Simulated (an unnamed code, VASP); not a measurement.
# How long does r²SCAN take for Re6?

The system is a slab of composition Re6. A run at the r²SCAN level (6 atoms, 13×8×1 k mesh) took 31 min in VASP, with 1 MPI rank on an Intel Xeon.

Starting cell: 6 atoms, edges of 2.775, 4.484 and 20.607 Å, angles of 90°. Relaxation of the atoms, run with the unnamed code. Settings: plane waves to 420 eV with PAW; a 12×8×1 k mesh; no spin polarisation; PBE. Result: no gap.

Another structure of this composition: 6 atoms, edges of 2.758, 4.462 and 21.573 Å, angles of 90°. Single point with forces and stress, computed with VASP 6.6.1. Settings: plane waves to 580 eV with PAW (Re); a 13×8×1 k mesh; no spin polarisation. r²SCAN took 31 min with 1 MPI rank on an Intel Xeon. Result: no gap, largest force 0.029 eV/Å.

The time of r²SCAN includes a first step with PBE, which took 10 min.

Each step of the r²SCAN run was launched with `mpirun -np 1 vasp_std > vasp.out`.

Times are wall-clock times, each measured once on a host shared with other jobs, which makes it rough. The unnamed code was a development build of December 2026. Results belong to these settings; their convergence is not shown here.
